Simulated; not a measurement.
# What PBE and r²SCAN cost for AuAgF4

The system is a crystal of composition AuAgF4. A relaxation of cell and atoms at the r²SCAN level (12 atoms, 8×8×8 k mesh) took 6.2 min, on 1 thread of an Arm Neoverse V2. Every run below took under ten minutes.

Starting cell: 12 atoms, space group I4/mcm, edges of 6.874 Å, angles of 129.3°, 129.3° and 74.6°, 15.80 Å³ per atom. Relaxations of cell and atoms, computed with an electronic-structure code. Settings: an 8×8×8 k mesh; no spin polarisation. Each one ran with 1 thread of an Arm Neoverse V2.
- PBE (plane waves to 420 eV with PAW): 2.8 min; relaxed volume 15.90 Å³/atom, gap 1.22 eV
- r²SCAN (plane waves to 500 eV with PAW): 6.2 min; relaxed volume 14.71 Å³/atom, gap 1.27 eV

No ratio is drawn from the two times, since the runs differ in settings.

The r²SCAN run was launched with `dft run input.yaml --threads 1 --pin off --max-ram 2560MiB --backend cpu --events-out ev --progress --plain --runs-dir out`.

Times are wall-clock times, each measured once on a shared host, where other jobs can slow it. The times of the program are those of a development build of December 2026. Gaps are read on the k mesh, which can miss the band edges. The results hold for the settings shown, and need not be converged.
